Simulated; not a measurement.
# The cost of calculations on ZrN

ZrN has 2 atoms, and is taken here with a charge of +1 and with spin multiplicity 3, which need not be its ground state. A run at the CCSD(T)/def2-QZVPP level (138 basis functions) finished in 29 s, on one NVIDIA H100 GPU and 2 threads of an AMD EPYC 7R13 (Zen 3). Every run below took under a minute.

Neighbour distances: Zr–N 1.74 Å. Single points, computed with an electronic-structure code. Settings: unrestricted; core potential.

| Method | Basis | Energy (hartree) | Correlation energy (hartree) | Wall time | Hardware | Notes |
| --- | --- | --- | --- | --- | --- | --- |
| BLYP | def2-QZVPP (138 functions) | −101.39253 | – | 9.5 s | 1 × NVIDIA H100 + 2 threads, AMD EPYC 7R13 (Zen 3) |  |
| PBE | def2-QZVPP (138 functions) | −101.37509 | – | 9.5 s | 1 × NVIDIA H100 + 2 threads, AMD EPYC 7R13 (Zen 3) |  |
| B97M-V | def2-QZVPP (138 functions) | −101.42020 | – | 16 s | 1 × NVIDIA H100 + 2 threads, AMD EPYC 7R13 (Zen 3) |  |
| r²SCAN | def2-QZVPP (138 functions) | −101.41829 | – | 9.5 s | 1 × NVIDIA H100 + 2 threads, AMD EPYC 7R13 (Zen 3) |  |
| HF | def2-QZVPP (138 functions) | −100.66146 | – | 18 s | 1 thread, AMD EPYC 7R13 (Zen 3) |  |
| B3LYP | def2-QZVPP (138 functions) | −101.43593 | – | 5.5 s | 1 × NVIDIA H100 + 2 threads, AMD EPYC 7R13 (Zen 3) |  |
| PBE0 | def2-QZVPP (138 functions) | −101.34863 | – | 5.5 s | 1 × NVIDIA H100 + 2 threads, AMD EPYC 7R13 (Zen 3) |  |
| ωB97M-V | def2-QZVPP (138 functions) | −101.32173 | – | 8.0 s | 1 × NVIDIA H100 + 2 threads, AMD EPYC 7R13 (Zen 3) |  |
| B2PLYP | def2-QZVPP (138 functions) | −101.23925 | – | 7.0 s | 1 × NVIDIA H100 + 2 threads, AMD EPYC 7R13 (Zen 3) | 5 frozen orbitals |
| MP2 | def2-SVP (45 functions) | −100.91011 | −0.33587 | 2.0 s | 1 thread, Arm Neoverse V2 | no frozen orbitals; also forces |
| RPA@PBE | def2-SVP (45 functions) | −100.88680 | −0.33942 | 12 s | 1 thread, Arm Neoverse V2 | 5 frozen orbitals |
| CCSD(T) | def2-QZVPP (138 functions) | −100.93842 | −0.27695 | 29 s | 1 × NVIDIA H100 + 2 threads, AMD EPYC 7R13 (Zen 3) | 5 frozen orbitals |
| CCSDT | def2-SVP (45 functions) | −100.79724 | −0.22300 | 24 s | 1 thread, Arm Neoverse V2 | 5 frozen orbitals |
| CCSDT(Q) | def2-SVP (45 functions) | −100.79833 | −0.22409 | 30 s | 1 thread, Arm Neoverse V2 | 5 frozen orbitals |

No ratio to PBE/def2-QZVPP is drawn for the higher levels, because of different hardware or settings or searches for a lower state. A busy host probably lengthened several of these runs.

The CCSD(T)/def2-QZVPP run was launched with `dft run in.yaml --threads 2 --pin off --events-out ev --progress --plain --max-ram 24576MiB --backend cuda --devices 0, --max-vram 18GiB`.

Times are wall-clock times, each measured once on a shared host, where other jobs can slow it. Other jobs may have used the GPU too. The program was a development build of December 2026, and later builds may differ in speed. Unless noted, its times include a search for a lower state from other starts. Results belong to these settings; their convergence is not shown here.
